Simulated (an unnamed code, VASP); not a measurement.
# Ba3MgTe4: PBEsol and r²SCAN

The system is a crystal of composition Ba3MgTe4. A relaxation of cell and atoms at the r²SCAN+rVV10 level (8 atoms, 6×4×4 k mesh) finished in 2.4 min in the unnamed code, on 4 threads of an Arm Neoverse V1.

Starting cell: 8 atoms, space group Pmmm, edges of 4.716, 6.813 and 9.526 Å, angles of 90°, 38.26 Å³ per atom. Relaxation of cell and atoms, run with the unnamed code. Settings: plane waves to 500 eV with PAW; a 6×4×4 k mesh; no spin polarisation. r²SCAN+rVV10 took 2.4 min on 4 threads of an Arm Neoverse V1. Result: relaxed volume 39.26 Å³/atom, gap 1.77 eV.

The cell is the same as at the start above. Single point with forces, stress and fields on a grid, run with VASP 6.6.1. Settings: plane waves to 600 eV with PAW (Ba_sv, Mg, Te); a 4×4×2 k mesh; no spin polarisation; PBEsol. Result: gap 1.26 eV, pressure 0.4 GPa, largest force 0.043 eV/Å.

The r²SCAN+rVV10 run was launched with `dft run input.yaml --threads 4 --pin off --max-ram 4608MiB --backend cpu --events-out ev --progress --plain --runs-dir out`.

Times are wall-clock times, each measured once on a shared host, where other jobs can slow it. The times of the unnamed code are those of a development build of December 2026. Gaps are read on the k mesh, which can miss the band edges. The results hold for the settings shown, and need not be converged.
